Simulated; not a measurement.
CBLiN: results and run times by method

CBLiN (SMILES [Li]1[C]2[B][N]12) has 4 atoms, and is taken here as neutral and with spin multiplicity 2. A run at the CCSD(T)/def2-TZVPP level (112 basis functions) needed 15 s, on 2 threads of an Arm Neoverse V1. Every run below took under a minute.

Neighbour distances include: C–N 1.35 Å, B–N 1.41 Å, B–C 1.50 Å, Li–N 1.83 Å. Single points, run with an electronic-structure code. Settings: unrestricted. Each run used 2 threads of an Arm Neoverse V1.

Method     Basis                    Energy (hartree)  Wall time  Notes
r²SCAN-D4  def2-SVP (51 functions)  −124.93994        1.3 s      no search from other starts
HF         STO-3G (20 functions)    −122.74216        0.12 s

No cost ratio is given, since the runs differ in settings.

Another geometry was used too. Neighbour distances include: C–N 1.37 Å, B–N 1.39 Å, B–C 1.49 Å, Li–N 1.84 Å. Single point, run with an electronic-structure code. Settings: def2-TZVPP (112 functions); unrestricted. CCSD(T) (3 frozen orbitals) took 15 s on 2 threads of an Arm Neoverse V1. Result: energy −124.87208 hartree, correlation energy −0.47941 hartree.

The CCSD(T)/def2-TZVPP run was launched with:
    dft run input.yaml --threads 2 --pin off --max-ram 4350MiB --events-out events.jsonl --progress --plain --runs-dir runs

Each time is the wall time of a single run on a host shared with other jobs, which makes it rough. The times of the program are those of a development build of December 2026. Unless noted, its times include a search for a lower state from other starts. The results hold for the settings shown, and need not be converged.
